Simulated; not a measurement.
The cost of calculations on SiH2OCl3F

SiH2OCl3F has 8 atoms, and is taken here as neutral and with spin multiplicity 1. A run at the CCSD(T)/def2-TZVPP level (258 basis functions) finished in 2.1 min, on 8 threads of an Intel Xeon at 2.5 GHz. Every run below took under five minutes.

Neighbour distances: Si–Cl 2.03 to 2.09 Å, Si–F 1.92 Å, Si–O 1.76 Å, O–H 0.96 to 1.15 Å. The geometry comes from a search for a transition state. Single points, run with an electronic-structure code. Hardware for each run: 8 threads of an Intel Xeon at 2.5 GHz.

Method     Basis                       Energy (hartree)  Correlation energy (hartree)  HOMO–LUMO gap (eV)  Wall time  Notes
BLYP-D4    def2-TZVPP (258 functions)  −1846.66392       –                             –                   2.7 s
PBE-D4     def2-TZVPP (258 functions)  −1845.80904       –                             –                   2.7 s
B97M-V     def2-TZVPP (258 functions)  −1846.18991       –                             –                   6.5 s
r²SCAN-D4  def2-TZVPP (258 functions)  −1846.49797       –                             –                   4.8 s
HF         STO-3G (48 functions)       −1822.49555       –                             –                   0.35 s
B3LYP-D4   def2-TZVPP (258 functions)  −1846.75385       –                             –                   4.6 s
PBE0-D4    def2-TZVPP (258 functions)  −1845.94268       –                             8.36                5.5 s
ωB97M-V    def2-TZVPP (258 functions)  −1846.55783       –                             –                   9.6 s
B2PLYP     def2-TZVPP (258 functions)  −1846.07226       –                             –                   6.5 s      22 frozen orbitals
MP2        def2-QZVPP (454 functions)  −1844.57522       −1.32883                      –                   23 s       22 frozen orbitals
RPA@PBE    def2-TZVPP (258 functions)  −1845.00605       −1.89540                      –                   5.5 s      22 frozen orbitals
CCSD(T)    def2-TZVPP (258 functions)  −1844.49777       −1.30669                      –                   2.1 min    22 frozen orbitals

At the same numerical settings on the same kind of machine, B2PLYP/def2-TZVPP took about 2.4 times as long as PBE-D4/def2-TZVPP, RPA@PBE/def2-TZVPP about 2.1 times and CCSD(T)/def2-TZVPP about 48 times. No ratio to PBE-D4/def2-TZVPP is drawn for MP2/def2-QZVPP, since the runs differ in settings.

The CCSD(T)/def2-TZVPP run was launched with:
    dft run in.yaml --threads 8 --pin off --events-out ev --progress --plain --max-ram 19148MiB

Times are wall-clock times, each measured once on a host shared with other jobs, which makes it rough. The program was a development build of December 2026, and later builds may differ in speed. Unless noted, its times include a search for a lower state from other starts. The results hold for the settings shown, and need not be converged.
